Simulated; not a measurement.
# How long does CCSD(T) take for CH4BBr?

CH4BBr has 7 atoms, and is taken here as neutral and with spin multiplicity 1. A run at the CCSD(T)/def2-TZVPP level (166 basis functions) needed 20 s, on 2 threads of an Intel Xeon 6975P-C (Granite Rapids). Every run below took under a minute.

Neighbour distances: B–C 1.38 Å, Br–H 1.45 Å, C–H 1.09 Å, B–H 1.17 Å. No bond of normal length joins CH3B and HBr, which come within 2.14 Å. Single points, computed with an electronic-structure code. Hardware for each run: 2 threads of an Intel Xeon 6975P-C (Granite Rapids).

| Method | Basis | Energy (hartree) | Correlation energy (hartree) | HOMO–LUMO gap (eV) | Wall time | Notes |
| --- | --- | --- | --- | --- | --- | --- |
| LDA | def2-TZVPP (166 functions) | −2635.22218 | – | – | 0.90 s |  |
| PBE-D4 | def2-TZVPP (166 functions) | −2638.98168 | – | – | 1.5 s |  |
| B97M-V | def2-TZVPP (166 functions) | −2639.01969 | – | – | 5.0 s |  |
| r²SCAN-D4 | def2-TZVPP (166 functions) | −2639.40872 | – | – | 2.2 s |  |
| HF | STO-3G (32 functions) | −2608.63692 | – | – | 0.15 s |  |
| B3LYP-D4 | def2-TZVPP (166 functions) | −2639.51748 | – | – | 1.8 s |  |
| PBE0-D4 | def2-TZVPP (166 functions) | −2639.08243 | – | 5.37 | 2.1 s |  |
| ωB97M-V | def2-TZVPP (166 functions) | −2639.28159 | – | – | 6.0 s |  |
| B2PLYP | def2-TZVPP (166 functions) | −2639.01928 | – | – | 3.5 s | 11 frozen orbitals |
| MP2 | def2-QZVPP (323 functions) | −2638.19215 | −0.88978 | – | 14 s | 11 frozen orbitals |
| RPA@PBE | def2-TZVPP (166 functions) | −2638.12513 | −0.90769 | – | 2.8 s | 11 frozen orbitals |
| CCSD(T) | def2-TZVPP (166 functions) | −2637.85732 | −0.60761 | – | 20 s | 11 frozen orbitals |

At the same numerical settings on the same kind of machine, B2PLYP/def2-TZVPP took about 2.3 times as long as PBE-D4/def2-TZVPP, RPA@PBE/def2-TZVPP about 1.9 times and CCSD(T)/def2-TZVPP about 13 times. No ratio to PBE-D4/def2-TZVPP is drawn for MP2/def2-QZVPP, since the runs differ in settings.

The CCSD(T)/def2-TZVPP run was launched with `dft run in.yaml --threads 2 --pin off --events-out ev --progress --plain --max-ram 4352MiB`.

Each time is the wall time of a single run on a shared host, where other jobs can slow it. The program was a development build of December 2026, and later builds may differ in speed. Unless noted, its times include a search for a lower state from other starts. The results hold for the settings shown, and need not be converged.
